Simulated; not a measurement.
# Timings for B2H2SO: HF and r²SCAN

B2H2SO (SMILES O=BBS) has 6 atoms, and is taken here as neutral and with spin multiplicity 1. A run at the r²SCAN-D4/def2-SVP level (70 basis functions) finished in 0.79 s, on 2 threads of an Arm Neoverse V2. Every run below took under ten seconds.

Neighbour distances include: B–S 1.76 Å, B–O 1.19 Å, B–B 1.63 Å, S–H 1.33 Å. Single points, run with an electronic-structure code. Each one ran with 2 threads of an Arm Neoverse V2.

| Method | Basis | Energy (hartree) | Wall time | Notes |
| --- | --- | --- | --- | --- |
| r²SCAN-D4 | def2-SVP (70 functions) | −524.06478 | 0.79 s | no search from other starts |
| HF | STO-3G (26 functions) | −516.99834 | 0.08 s |  |

No cost ratio is given, since the runs differ in settings.

The r²SCAN-D4/def2-SVP run was launched with `dft run input.yaml --threads 2 --pin off --max-ram 4350MiB --events-out events.jsonl --progress --plain --runs-dir runs`.

Each time is the wall time of a single run on a shared host, where other jobs can slow it. The times of the program are those of a development build of December 2026. Unless noted, its times include a search for a lower state from other starts. The results hold for the settings shown, and need not be converged.
